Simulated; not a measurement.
# Timings for CaCd2: PBE and r²SCAN

The system is a crystal of composition CaCd2. A relaxation of cell and atoms at the r²SCAN level (6 atoms, 10×10×10 k mesh) needed 5.0 min, on 1 thread of a virtual AMD Turin (Zen 5). Every run below took under ten minutes.

Starting cell: 6 atoms, space group Imma, edges of 6.170 Å, angles of 132.8°, 104.2° and 94.3°, 26.18 Å³ per atom. Relaxations of cell and atoms, run with an electronic-structure code. Settings: a 10×10×10 k mesh; no spin polarisation.

| Method | Basis | Relaxed volume (Å³/atom) | Gap (eV) | Wall time | Hardware |
| --- | --- | --- | --- | --- | --- |
| PBE | PAW, 420 eV | 26.70 | none | 2.9 min | 4 threads, Intel Xeon Platinum 8259CL (Cascade Lake) |
| r²SCAN | PAW, 500 eV | 26.08 | none | 5.0 min | 1 thread, virtual AMD Turin (Zen 5) |

No ratio is drawn from the two times, since the runs differ in hardware and settings.

The r²SCAN run was launched with `dft run input.yaml --threads 1 --pin off --max-ram 3072MiB --backend cpu --events-out ev --progress --plain --runs-dir out`.

Each time is the wall time of a single run on a shared host, where other jobs can slow it. The times of the program are those of a development build of December 2026. The results hold for the settings shown, and need not be converged.
